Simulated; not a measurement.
Timings for CH4GaInSi: HF and r²SCAN

CH4GaInSi has 8 atoms, and is taken here as neutral and with spin multiplicity 1. A run at the r²SCAN-D4/def2-SVP level (110 basis functions) finished in 1.6 s, on 2 threads of an Intel Xeon Platinum 8375C (Ice Lake). Every run below took under ten seconds.

Neighbour distances include: In–Si 2.81 Å, Ga–C 2.28 Å, Si–C 1.86 Å, Si–H 1.51 Å. No bond of normal length joins CH3GaInSi and H, which come within 2.35 Å. Single points, computed with an electronic-structure code. Each run used 2 threads of an Intel Xeon Platinum 8375C (Ice Lake).

Method     Basis                     Energy (hartree)  HOMO–LUMO gap (eV)  Wall time  Notes
r²SCAN-D4  def2-SVP (110 functions)  −2444.57092       2.32                1.6 s      no search from other starts; core potential
HF         STO-3G (63 functions)     −7908.86138       –                   3.3 s

No ratio is drawn from the two times, since the runs differ in settings.

The r²SCAN-D4/def2-SVP run was launched with:
    dft run input.yaml --threads 2 --pin off --max-ram 4350MiB --events-out events.jsonl --progress --plain --runs-dir runs

Each time is the wall time of a single run on a host shared with other jobs, which makes it rough. The times of the program are those of a development build of December 2026. Unless noted, its times include a search for a lower state from other starts. Results belong to these settings; their convergence is not shown here.
